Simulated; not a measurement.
# Ga2PH at 12 levels of theory: results, times and hardware

Ga2PH has 4 atoms, and is taken here as neutral and with spin multiplicity 3, which need not be its ground state. A run at the CCSDT(Q)/cc-pVDZ level (77 basis functions) finished in 1.8 min, on 1 thread of an Intel Xeon 6975P-C (Granite Rapids).

Neighbour distances: Ga–Ga 2.73 Å, Ga–P 2.33 Å, P–H 1.43 Å. Single points, computed with an electronic-structure code. Each one ran with 1 thread of an Intel Xeon 6975P-C (Granite Rapids).

| Method | Basis | Energy (hartree) | Correlation energy (hartree) | Dipole (D) | Wall time | Notes |
| --- | --- | --- | --- | --- | --- | --- |
| PBE | cc-pVDZ (77 functions) | −4190.82797 | – | – | 5.0 s | unrestricted |
| r²SCAN | cc-pVDZ (77 functions) | −4191.50969 | – | 0.11 | 15 s | unrestricted; also forces |
| HF | cc-pVDZ (77 functions) | −4187.71625 | – | – | 9.0 s | unrestricted |
| B3LYP | cc-pVDZ (77 functions) | −4191.67948 | – | – | 4.9 s | unrestricted |
| CAM-B3LYP | cc-pVDZ (77 functions) | −4191.78881 | – | – | 6.0 s | unrestricted |
| ωB97X-V | cc-pVDZ (77 functions) | −4191.12872 | – | – | 14 s | unrestricted |
| B2PLYP | cc-pVDZ (77 functions) | −4190.59190 | – | – | 6.5 s | 33 frozen orbitals; unrestricted |
| MP2 | STO-3G (46 functions) | −4139.61236 | −0.13074 | – | 18 s | no frozen orbitals; restricted open-shell; also forces |
| RPA@PBE | cc-pVDZ (77 functions) | −4188.06378 | −0.39615 | – | 9.0 s | 33 frozen orbitals; unrestricted |
| SC-NEVPT2(10,10) | cc-pVDZ (77 functions) | −4187.92797 | – | – | 47 s | frozen core; restricted open-shell |
| CCSD(T) | cc-pVDZ (77 functions) | −4187.97305 | −0.25679 | – | 40 s | 33 frozen orbitals; unrestricted; also forces |
| CCSDT(Q) | cc-pVDZ (77 functions) | −4187.97608 | −0.25982 | – | 1.8 min | 33 frozen orbitals; unrestricted |

No ratio to PBE/cc-pVDZ is drawn for the higher levels, because of different settings or searches for a lower state. CCSDT(Q)/cc-pVDZ lies 3.03 millihartree below CCSD(T)/cc-pVDZ.

The CCSDT(Q)/cc-pVDZ run was launched with `dft run in.yaml --threads 1 --pin off --events-out ev --progress --plain --max-ram 2393MiB`.

Each time is the wall time of a single run on a host shared with other jobs, which makes it rough. The times of the program are those of a development build of December 2026. Unless noted, its times include a search for a lower state from other starts. The results hold for the settings shown, and need not be converged.
